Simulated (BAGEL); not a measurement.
CH5BFO: results and run times by method

CH5BFO (SMILES CO[BH2-]F) has 9 atoms, and is taken here with a charge of −1 and with spin multiplicity 1. A run at the B3LYP/cc-pVDZ level (81 basis functions) needed 11 s in BAGEL, on 1 thread of an Arm Neoverse N1. Every run below took under a minute.

Neighbour distances include: C–O 1.38 Å, B–F 1.44 Å, B–O 1.49 Å, C–H 1.10 to 1.11 Å. Single points, run with BAGEL 1.2.2. Settings: cc-pVDZ (81 functions); density fitting with qzvpp-jkfit. Each run used 1 thread of an Arm Neoverse N1.

Method  Energy (hartree)  HOMO–LUMO gap (eV)  Wall time
HF      −239.84312        14.66               1.4 s
B3LYP   −241.13622        7.33                11 s
PBE0    −240.86656        7.95                11 s

No ratio to HF is drawn for B3LYP or PBE0, because of a very short run.

The B3LYP run was launched with:
    BAGEL_NUM_THREADS=1 BAGEL dft.json > dft.out

Times are wall-clock times, each measured once on a shared host, where other jobs can slow it. The results hold for the settings shown, and need not be converged.
